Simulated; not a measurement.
# The cost of calculations on C10H15F3Hf

C10H15F3Hf has 29 atoms, and is taken here with a charge of −1 and with spin multiplicity 2. A run at the PBE0-D4/def2-SVP level (289 basis functions) took 3.6 min, on 4 threads of an Arm Neoverse V1. Every run below took under five minutes.

Neighbour distances: Hf–F 1.93 to 1.94 Å, Hf–C 2.49 to 2.50 Å, C–C 1.43 to 1.50 Å, C–H 1.10 Å. Single points, computed with an electronic-structure code. Settings: def2-SVP (289 functions); unrestricted; no search from other starts; core potential. Hardware for each run: 4 threads of an Arm Neoverse V1.

| Method | Energy (hartree) | Wall time | Notes |
| --- | --- | --- | --- |
| PBE-D4 | −736.65509 | 59 s | started from an earlier run |
| PBE0-D4 | −736.67522 | 3.6 min |  |

No cost ratio is given, since the runs differ in settings. The highest filled level lies above zero in at least one run, where the extra charge is then held only by the finite basis.

The PBE0-D4 run was launched with `dft run in.yaml --threads 4 --pin off --events-out ev --progress --plain --max-ram 6963MiB`.

Each time is the wall time of a single run on a shared host, where other jobs can slow it. The times of the program are those of a development build of December 2026. Results belong to these settings; their convergence is not shown here.
